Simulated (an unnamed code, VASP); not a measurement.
# What PBE and r²SCAN cost for MgN2H6Br2

The system is a periodic cell of composition MgN2H6Br2. A run at the r²SCAN level (44 atoms, 5×4×3 k mesh) took 4.2 min in the unnamed code, on 1 thread of an Intel Xeon Platinum 8259CL (Cascade Lake).

Cell: 44 atoms, space group Pnma, edges of 6.012, 8.047 and 12.006 Å, angles of 90°, 13.20 Å³ per atom. Single points with forces, stress, populations, fields on a grid and field gradients, run with the unnamed code. Settings: a 5×4×3 k mesh; no spin polarisation. Each one ran with 1 thread of an Intel Xeon Platinum 8259CL (Cascade Lake).

| Method | Basis | Gap (eV) | Pressure (GPa) | Largest force (eV/Å) | Wall time |
| --- | --- | --- | --- | --- | --- |
| PBE | PAW, 420 eV | 4.12 | 0.2 | 0.115 | 2.3 min |
| r²SCAN | PAW, 500 eV | 4.77 | −1.6 | 0.434 | 4.2 min |

No cost ratio is given, since the runs differ in settings.

The cell is the same as above. Single point with forces, stress and field gradients, computed with VASP 6.6.1. Settings: plane waves to 580 eV with PAW (Br, H, Mg, N); a 5×4×3 k mesh; no spin polarisation. r²SCAN result: gap 4.77 eV, pressure −1.6 GPa, largest force 0.354 eV/Å.

The r²SCAN (unnamed code) run was launched with `dft run input.yaml --threads 1 --pin off --max-ram 2560MiB --backend cpu --events-out ev --progress --plain --runs-dir out`.

Times are wall-clock times, each measured once on a shared host, where other jobs can slow it. The times of the unnamed code are those of a development build of December 2026. Gaps are read on the k mesh, which can miss the band edges. The results hold for the settings shown, and need not be converged.
